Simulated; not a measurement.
How long does CCSD(T) take for C4HClF3NO?

C4HClF3NO (SMILES FC(F)(F)c1cnc(Cl)o1) has 11 atoms, and is taken here as neutral and with spin multiplicity 1. A run at the CCSD(T)/def2-SVP level (149 basis functions) took 3.0 min, on 2 threads of an Intel Xeon at 2.5 GHz (Skylake/Cascade Lake). Every run below took under five minutes.

Neighbour distances include: C–Cl 1.69 Å, C–F 1.33 Å, C–O 1.34 to 1.36 Å, C–N 1.29 to 1.38 Å. Single points, run with an electronic-structure code. Hardware for each run: 2 threads of an Intel Xeon at 2.5 GHz (Skylake/Cascade Lake).

Method   Basis                       Energy (hartree)  Correlation energy (hartree)  Wall time  Notes
MP2      def2-TZVPP (335 functions)  −1041.37878       −1.96566                      58 s       14 frozen orbitals
CCSD(T)  def2-SVP (149 functions)    −1040.15899       −1.60649                      3.0 min    14 frozen orbitals

No cost ratio is given, since the runs differ in settings.

Another geometry was used too. Neighbour distances include: C–Cl 1.67 Å, C–F 1.34 Å, C–O 1.34 to 1.36 Å, C–N 1.30 to 1.36 Å. Single point, computed with an electronic-structure code. Settings: def2-SVP (149 functions); no search from other starts. r²SCAN-D4 took 6.9 s on 2 threads of an Intel Xeon at 2.5 GHz (Skylake/Cascade Lake). Result: energy −1041.83127 hartree, HOMO–LUMO gap 4.96 eV.

The CCSD(T)/def2-SVP run was launched with:
    dft run input.yaml --threads 2 --pin off --max-ram 5220MiB --events-out events.jsonl --progress --plain --runs-dir runs

Times are wall-clock times, each measured once on a shared host, where other jobs can slow it. The times of the program are those of a development build of December 2026. Unless noted, its times include a search for a lower state from other starts. Results belong to these settings; their convergence is not shown here.
